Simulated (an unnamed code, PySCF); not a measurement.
# The cost of calculations on C4H9BS2

C4H9BS2 (SMILES CC1SBSC1C) has 16 atoms, and is taken here as neutral and with spin multiplicity 1. A run at the CCSD(T)/def2-SVP level (151 basis functions) took 29 s in the unnamed code, on 4 threads of an Arm Neoverse V2.

Neighbour distances include: C–S 1.85 Å, B–S 1.79 Å, C–C 1.52 to 1.53 Å, C–H 1.10 Å. Single points, computed with the unnamed code. Hardware for each run: 4 threads of an Arm Neoverse V2.

| Method | Basis | Energy (hartree) | Correlation energy (hartree) | Wall time | Notes |
| --- | --- | --- | --- | --- | --- |
| MP2 | def2-TZVPP (365 functions) | −977.75023 | −1.14553 | 9.6 s | 15 frozen orbitals |
| CCSD(T) | def2-SVP (151 functions) | −977.16670 | −1.03102 | 29 s | 15 frozen orbitals |

No cost ratio is given, since the runs differ in settings.

Another geometry was used too. Neighbour distances include: C–S 1.86 Å, B–S 1.77 Å, C–C 1.52 Å, C–H 1.09 to 1.10 Å. NMR calculation, computed with PySCF 2.14.0 (with in-house routines). Settings: pcSseg-1 (178 functions); density fitting; PBE0. Result: mean C shielding 144.9 ppm, mean H shielding 29.24 ppm, HOMO–LUMO gap 6.25 eV.

Neighbour distances include: C–S 1.86 Å, B–S 1.77 Å, C–C 1.52 Å, C–H 1.09 to 1.10 Å. Single point, computed with the unnamed code. Settings: def2-SVP (151 functions); no search from other starts. r²SCAN-D4 took 2.2 s on 4 threads of an Arm Neoverse V2. Result: energy −978.59858 hartree.

The CCSD(T)/def2-SVP run was launched with `dft run input.yaml --threads 4 --pin off --max-ram 7830MiB --events-out events.jsonl --progress --plain --runs-dir runs`.

Each time is the wall time of a single run on a host shared with other jobs, which makes it rough. The times of the unnamed code are those of a development build of December 2026. Unless noted, its times include a search for a lower state from other starts. Results belong to these settings; their convergence is not shown here.
